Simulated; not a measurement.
# What PBE and HSE06 cost for Zn16Se15

The system is a supercell of composition Zn16Se15 with a charge of +1 per cell. A run at the HSE06 level (31 atoms, 1×1×1 shifted k mesh) took 5.7 min, on 8 threads of an AMD EPYC 7R43 (Zen 3), building on an earlier run. Every run below took under ten minutes.

Cell: 31 atoms, edges of 9.812 Å, angles of 109.5°, 23.46 Å³ per atom. Single points with forces, run with an electronic-structure code. Settings: a 1×1×1 shifted k mesh; spin-polarised; total moment held. Hardware for each run: 8 threads of an AMD EPYC 7R43 (Zen 3).
- LDA (plane waves to 420 eV with PAW (an earlier set)): 14 s; gap 0.32 eV, largest force 0.304 eV/Å, net moment 1.00 μB
- PBE (plane waves to 550 eV with PAW (an earlier set)): 21 s; gap 0.48 eV, largest force 0.032 eV/Å, net moment 1.00 μB
- r²SCAN (plane waves to 500 eV with PAW (an earlier set)): 28 s; gap 0.76 eV, largest force 0.104 eV/Å, net moment 1.00 μB
- HSE06 (plane waves to 420 eV with PAW (an earlier set); started from an earlier run; also populations, field gradients and analysis of states): 5.7 min; largest force 0.063 eV/Å

No ratio to PBE is drawn for r²SCAN or HSE06, since the runs differ in settings. At one k point in this cell, the results of HSE06 may be off.

The HSE06 run was launched with `dft run input.yaml --threads 8 --pin off --max-ram 18841MiB --backend cpu --events-out ev --progress --plain --runs-dir out`.

Each time is the wall time of a single run on a host shared with other jobs, which makes it rough. The times of the program are those of a development build of December 2026. With spin, its times can include a search for a lower state. Gaps lie between the cell's highest filled and lowest empty level on the k mesh. The 1×1×1 mesh is coarse, and a denser one would cost more. The results hold for the settings shown, and need not be converged.
